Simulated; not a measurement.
CH3BeClSi at 2 levels of theory: results, times and hardware

CH3BeClSi (SMILES C[Si][Be][Cl]) has 7 atoms, and is taken here as neutral and with spin multiplicity 1. A run at the r²SCAN-D4/def2-SVP level (74 basis functions) finished in 4.5 s, on 1 thread of an AMD EPYC (Zen 3). Every run below took under ten seconds.

Neighbour distances: Be–Cl 1.82 Å, Si–C 1.92 Å, Be–Si 2.11 Å, C–H 1.09 Å. Single points, run with an electronic-structure code. Hardware for each run: 1 thread of an AMD EPYC (Zen 3).

Method     Basis                    Energy (hartree)  Wall time  Notes
r²SCAN-D4  def2-SVP (74 functions)  −803.95857        4.5 s      no search from other starts
HF         STO-3G (31 functions)    −793.79360        0.65 s

No ratio is drawn from the two times, since the runs differ in settings.

The r²SCAN-D4/def2-SVP run was launched with:
    dft run input.yaml --threads 1 --pin off --max-ram 2610MiB --events-out events.jsonl --progress --plain --runs-dir runs

Times are wall-clock times, each measured once on a host shared with other jobs, which makes it rough. The program was a development build of December 2026, and later builds may differ in speed. Unless noted, its times include a search for a lower state from other starts. Results belong to these settings; their convergence is not shown here.
